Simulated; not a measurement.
ZrN3H7O at 3 levels of theory: results, times and hardware

ZrN3H7O has 12 atoms, and is taken here as neutral and with spin multiplicity 1. A run at the ωB97M-V/def2-TZVPP level (278 basis functions) needed 3.4 s, on one NVIDIA H100 GPU and 2 threads of an AMD EPYC 7R13 (Zen 3). Every run below took under ten seconds.

Neighbour distances include: Zr–O 1.90 Å, Zr–N 2.04 to 2.05 Å, Zr–H 2.52 Å, O–H 0.97 Å. Single points, computed with an electronic-structure code. Each run used 2 threads of an Arm Neoverse V2.

Method     Basis                     Energy (hartree)  HOMO–LUMO gap (eV)  Wall time  Notes
r²SCAN-D4  def2-SVP (122 functions)  −290.60832        4.68                3.0 s      no search from other starts; core potential
HF         STO-3G (54 functions)     −3742.54473       –                   0.36 s

No cost ratio is given, since the runs differ in settings.

Another geometry was used too. Neighbour distances include: Zr–O 1.90 Å, Zr–N 2.04 to 2.05 Å, Zr–H 2.56 Å, O–H 0.97 Å. Single point with forces, run with an electronic-structure code. Settings: def2-TZVPP (278 functions); core potential. ωB97M-V took 3.4 s on one NVIDIA H100 GPU and 2 threads of an AMD EPYC 7R13 (Zen 3). Result: energy −290.84993 hartree, dipole 1.69 D.

The r²SCAN-D4/def2-SVP run was launched with:
    dft run input.yaml --threads 2 --pin off --max-ram 5220MiB --events-out events.jsonl --progress --plain --runs-dir runs

Times are wall-clock times, each measured once on a host shared with other jobs, which makes it rough. Other jobs may have used the GPU too. The times of the program are those of a development build of December 2026. Unless noted, its times include a search for a lower state from other starts. The results hold for the settings shown, and need not be converged.
